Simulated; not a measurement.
# What PBE and r²SCAN cost for W3MoGe8

The system is a crystal of composition W3MoGe8. A run at the r²SCAN level (12 atoms, 8×8×6 k mesh) took 73 s, on 4 threads of an Intel Xeon Platinum 8375C (Ice Lake). Every run below took under five minutes.

Cell: 12 atoms, space group P4/mmm, edges of 4.726, 4.726 and 8.286 Å, angles of 90°, 15.42 Å³ per atom. Single points with forces and stress, run with an electronic-structure code. Settings: no spin polarisation. Each run used 4 threads of an Intel Xeon Platinum 8375C (Ice Lake).
- PBE (plane waves to 420 eV with PAW; 4×4×2 mesh): 2.7 s; no gap, pressure −0.1 GPa, largest force 0.062 eV/Å
- r²SCAN (plane waves to 500 eV with PAW; 8×8×6 mesh; also bands on a path, DOS, populations and fields on a grid): 73 s; no gap, pressure −4.4 GPa, largest force 0.150 eV/Å

No ratio is drawn from the two times, since the runs differ in settings.

The r²SCAN run was launched with `dft run input.yaml --threads 4 --pin off --max-ram 8192MiB --backend cpu --events-out ev --progress --plain --runs-dir out`.

Times are wall-clock times, each measured once on a host shared with other jobs, which makes it rough. The times of the program are those of a development build of December 2026. Results belong to these settings; their convergence is not shown here.
